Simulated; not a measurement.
LiSiH3Se at 2 levels of theory: results, times and hardware

LiSiH3Se has 6 atoms, and is taken here as neutral and with spin multiplicity 1. A run at the r²SCAN-D4/def2-SVP level (74 basis functions) took 1.3 s, on 2 threads of an Arm Neoverse V2. Every run below took under ten seconds.

Neighbour distances: Si–Se 2.11 Å, Li–Se 2.67 Å, Li–Si 2.58 Å, Li–H 1.42 Å. No bond of normal length joins LiSiHSe, H and H, which come within 0.81 Å. Single points, run with an electronic-structure code. Each run used 2 threads of an Arm Neoverse V2.

Method     Basis                    Energy (hartree)  Wall time  Notes
r²SCAN-D4  def2-SVP (74 functions)  −2699.87290       1.3 s      no search from other starts
HF         STO-3G (35 functions)    −2668.19557       0.12 s

No cost ratio is given, since the runs differ in settings.

The r²SCAN-D4/def2-SVP run was launched with:
    dft run input.yaml --threads 2 --pin off --max-ram 4350MiB --events-out events.jsonl --progress --plain --runs-dir runs

Times are wall-clock times, each measured once on a shared host, where other jobs can slow it. The program was a development build of December 2026, and later builds may differ in speed. Unless noted, its times include a search for a lower state from other starts. Results belong to these settings; their convergence is not shown here.
